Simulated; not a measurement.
# Timings for C5H8ClFSi: r²SCAN, CCSD(T) and more

C5H8ClFSi (SMILES FCC1=C(Cl)C[SiH2]C1) has 16 atoms, and is taken here as neutral and with spin multiplicity 1. A run at the CCSD(T)/def2-SVP level (160 basis functions) finished in 38 s, on 4 threads of an Arm Neoverse V2. Every run below took under a minute.

Neighbour distances include: C–Cl 1.76 Å, Si–C 1.91 to 1.92 Å, C–F 1.39 Å, C–C 1.36 to 1.52 Å. Single points, computed with an electronic-structure code. Each run used 4 threads of an Arm Neoverse V2.

| Method | Basis | Energy (hartree) | Correlation energy (hartree) | Wall time | Notes |
| --- | --- | --- | --- | --- | --- |
| MP2 | def2-TZVPP (382 functions) | −1043.36925 | −1.38320 | 12 s | 16 frozen orbitals |
| CCSD(T) | def2-SVP (160 functions) | −1042.59309 | −1.20393 | 38 s | 16 frozen orbitals |

No cost ratio is given, since the runs differ in settings.

Another geometry was used too. Neighbour distances include: C–Cl 1.74 Å, Si–C 1.91 Å, C–F 1.38 Å, C–C 1.33 to 1.50 Å. Single point, run with an electronic-structure code. Settings: def2-SVP (160 functions); no search from other starts. r²SCAN-D4 took 2.2 s on 4 threads of an Arm Neoverse V2. Result: energy −1044.19859 hartree.

The CCSD(T)/def2-SVP run was launched with `dft run input.yaml --threads 4 --pin off --max-ram 7830MiB --events-out events.jsonl --progress --plain --runs-dir runs`.

Times are wall-clock times, each measured once on a host shared with other jobs, which makes it rough. The program was a development build of December 2026, and later builds may differ in speed. Unless noted, its times include a search for a lower state from other starts. The results hold for the settings shown, and need not be converged.
